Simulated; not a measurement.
The cost of calculations on LiHf31HO64

The system is a supercell of composition LiHf31HO64 with a charge of −1 per cell. A run at the r²SCAN level (97 atoms, 1×1×1 k mesh) needed 9.3 s, on one NVIDIA H100 GPU and 4 threads of an AMD EPYC 7R13 (Zen 3). Every run below took under ten seconds.

Cell: 97 atoms, edges of 10.323, 10.425 and 10.705 Å, angles of 90°, 99.7° and 90°, 11.71 Å³ per atom. Single points with forces, run with an electronic-structure code. Settings: a 1×1×1 k mesh; spin-polarised; total moment held. Each run used one NVIDIA H100 GPU and 4 threads of an AMD EPYC 7R13 (Zen 3).

Method  Basis                         Gap (eV)  Largest force (eV/Å)  Net moment (μB)  Wall time  Notes
PBE     PAW (an earlier set), 420 eV  0.08      0.019                 1.00             6.8 s      started from an earlier run
r²SCAN  PAW (an earlier set), 500 eV  0.08      0.399                 1.00             9.3 s

No cost ratio is given, since the runs differ in settings.

Times are wall-clock times, each measured once on a host shared with other jobs, which makes it rough. Other jobs may have used the GPU too. The program was a development build of December 2026, and later builds may differ in speed. With spin, its times can include a search for a lower state. Gaps lie between the cell's highest filled and lowest empty level on the k mesh. The results hold for the settings shown, and need not be converged.
